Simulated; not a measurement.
# The cost of calculations on Si96C95O

The system is a supercell of composition Si96C95O with a charge of +2 per cell. A run at the HSE06 level (192 atoms, 1×1×1 shifted k mesh) took 82 s, on one NVIDIA GB200 GPU and 8 threads of an Arm Neoverse V2. Every run below took under five minutes.

Cell: 192 atoms, edges of 12.312, 15.994 and 10.076 Å, angles of 90°, 10.33 Å³ per atom. Single point with forces, populations and analysis of states, computed with an electronic-structure code. Settings: plane waves to 420 eV with PAW; a 1×1×1 shifted k mesh; no spin polarisation; symmetry off. HSE06 took 82 s on one NVIDIA GB200 GPU and 8 threads of an Arm Neoverse V2. Result: gap 3.03 eV, largest force 0.058 eV/Å.

Starting cell: 192 atoms, edges of 12.312, 15.994 and 10.076 Å, angles of 90°, 10.33 Å³ per atom. Its atoms' positions may differ from those above. Relaxation of the atoms, run with an electronic-structure code. Further output: populations. Settings: plane waves to 420 eV with PAW; a 1×1×1 shifted k mesh; no spin polarisation; symmetry off. PBEsol took 7.6 s on one NVIDIA GB200 GPU and 8 threads of an Arm Neoverse V2. Result: gap 2.00 eV.

The HSE06 run was launched with `dft run in.yaml --threads 8 --pin off --max-ram 118750MiB --runs-dir r --events-out ev --progress --plain --backend cuda --devices 0, --max-vram 170GiB`.

Each time is the wall time of a single run on a shared host, where other jobs can slow it. Other jobs may have used the GPU too. The times of the program are those of a development build of December 2026. Gaps lie between the cell's highest filled and lowest empty level on the k mesh. The results hold for the settings shown, and need not be converged.
